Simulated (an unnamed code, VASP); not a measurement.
What PBE and G₀W₀@PBE cost for LiBSe2

The system is a crystal of composition LiBSe2. A run at the G₀W₀@PBE level (4 atoms, 4×4×2 k mesh) took 12 min in the unnamed code, on 2 threads of an Arm Neoverse N1.

Cell: 4 atoms, space group P-4m2, edges of 3.452, 3.452 and 5.937 Å, angles of 90°, 17.69 Å³ per atom. Single points, computed with the unnamed code. Settings: no spin polarisation. Each run used 2 threads of an Arm Neoverse N1.

Method    Basis        k mesh  Gap (eV)  Pressure (GPa)  Largest force (eV/Å)  Wall time  Notes
PBE       PAW, 420 eV  8×8×4   1.15      1.0             0.063                 12 s       also forces, stress and bands on a path
r²SCAN    PAW, 500 eV  8×8×4   1.49      0.0             0.003                 19 s       also forces, stress and bands on a path
HF        PAW, 420 eV  6×6×4   8.02      2.9             0.097                 5.1 min    also forces, stress and bands on a path
HSE06     PAW, 420 eV  6×6×4   2.07      −0.8            0.143                 4.3 min    also forces, stress and bands on a path
PBE0      PAW, 420 eV  6×6×4   2.75      −0.8            0.145                 4.5 min    also forces, stress and bands on a path
G₀W₀@PBE  PAW, 420 eV  4×4×2   2.25      –               –                     12 min     524 empty bands; screening to 220 eV; contour deformation

At the same numerical settings on the same kind of machine, PBE0 took about 0.87 times as long as HF. A ratio under one can come from fewer iterations or a quieter host. No ratio to HF is drawn for G₀W₀@PBE, since the runs differ in settings. The 2.25 eV of G₀W₀@PBE is a quasiparticle gap; its starting point has 1.14 eV.

Starting cell: 4 atoms, space group P-4m2, edges of 3.468, 3.468 and 5.969 Å, angles of 90°, 17.95 Å³ per atom. Relaxation of cell and atoms, run with VASP 6.6.1. Settings: plane waves to 830 eV with PAW (B, Li_sv, Se); a 6×6×4 k mesh; no spin polarisation. r²SCAN result: relaxed volume 17.67 Å³/atom, gap 1.49 eV.

r²SCAN includes a first relaxation with PBE.

Starting cell: 4 atoms, space group P-4m2, edges of 3.452, 3.452 and 5.937 Å, angles of 90°, 17.69 Å³ per atom. Relaxation of cell and atoms, run with the unnamed code. Further output: fields on a grid. Settings: plane waves to 420 eV with PAW; a 4×4×4 k mesh; no spin polarisation. HSE06 took 3.8 min on 2 threads of an Arm Neoverse N1. Result: relaxed volume 17.61 Å³/atom, gap 2.10 eV.

The G₀W₀@PBE run was launched with:
    dft run input.yaml --threads 2 --pin off --max-ram 2211MiB --backend cpu --events-out ev --progress --plain --runs-dir out

Times are wall-clock times, each measured once on a shared host, where other jobs can slow it. The unnamed code was a development build of December 2026, and later builds may differ in speed. Gaps are read on the k mesh, which can miss the band edges. The results hold for the settings shown, and need not be converged.
